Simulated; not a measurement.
# How long does CCSD(T) take for GeSi2H4?

GeSi2H4 has 7 atoms, and is taken here as neutral and with spin multiplicity 1. A run at the CCSD(T)/def2-TZVPP level (188 basis functions) needed 59 s, on 2 threads of an Arm Neoverse V2. Every run below took under a minute.

Neighbour distances: Ge–Si 2.29 to 2.52 Å, Si–Si 2.27 Å, Ge–H 1.53 to 1.54 Å, Si–H 1.49 to 1.73 Å. Single points, run with an electronic-structure code. Settings: def2-TZVPP (188 functions). Each run used 2 threads of an Arm Neoverse V2.
- PBE-D4: 2.8 s; energy −2657.72114 hartree
- r²SCAN-D4: 6.5 s; energy −2658.26334 hartree
- B3LYP-D4: 3.8 s; energy −2658.42076 hartree
- PBE0-D4: 3.9 s; energy −2657.82583 hartree, HOMO–LUMO gap 3.69 eV
- ωB97M-V: 13 s; energy −2658.15446 hartree
- CCSD(T) (19 frozen orbitals): 59 s; energy −2656.02562 hartree, correlation energy −0.55413 hartree

On like hardware and at like settings, r²SCAN-D4 took about 2.4 times as long as PBE-D4, ωB97M-V about 4.7 times and CCSD(T) about 21 times.

The CCSD(T) run was launched with `dft run in.yaml --threads 2 --pin off --events-out ev --progress --plain --max-ram 4352MiB`.

Each time is the wall time of a single run on a host shared with other jobs, which makes it rough. The times of the program are those of a development build of December 2026. Unless noted, its times include a search for a lower state from other starts. Results belong to these settings; their convergence is not shown here.
